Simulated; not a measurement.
# C3H6Cu at 4 levels of theory: results, times and hardware

C3H6Cu has 10 atoms, and is taken here as neutral and with spin multiplicity 2. A run at the CCSD(T)/def2-SVP level (103 basis functions) took 77 s, on 2 threads of an Arm Neoverse V1. Every run below took under five minutes.

Neighbour distances: Cu–C 2.08 to 2.51 Å, C–C 1.36 to 1.49 Å, C–H 1.09 to 1.10 Å. Single points, run with an electronic-structure code. Settings: unrestricted. Each one ran with 2 threads of an Arm Neoverse V1.

| Method | Basis | Energy (hartree) | Correlation energy (hartree) | Dipole (D) | Wall time | Notes |
| --- | --- | --- | --- | --- | --- | --- |
| PBE0 | def2-TZVPD (213 functions) | −1758.05102 | – | 2.75 | 14 s | also forces |
| MP2 | def2-TZVPP (241 functions) | −1757.38842 | −1.36505 | – | 62 s | 8 frozen orbitals |
| CCSD(T) | def2-SVP (103 functions) | −1756.49587 | −0.83359 | – | 77 s | 8 frozen orbitals |

No ratio to PBE0/def2-TZVPD is drawn for MP2/def2-TZVPP or CCSD(T)/def2-SVP, since the runs differ in settings.

Another geometry was used too. Neighbour distances: Cu–C 1.90 to 1.93 Å, C–C 1.49 to 1.51 Å, C–H 1.08 to 1.09 Å. Single point, run with an electronic-structure code. Settings: def2-SVP (103 functions); unrestricted; no search from other starts. r²SCAN-D4 took 5.7 s on 2 threads of an Arm Neoverse V1. Result: energy −1757.95272 hartree.

The CCSD(T)/def2-SVP run was launched with `dft run input.yaml --threads 2 --pin off --max-ram 4350MiB --events-out events.jsonl --progress --plain --runs-dir runs`.

Each time is the wall time of a single run on a host shared with other jobs, which makes it rough. The program was a development build of December 2026, and later builds may differ in speed. Unless noted, its times include a search for a lower state from other starts. The results hold for the settings shown, and need not be converged.
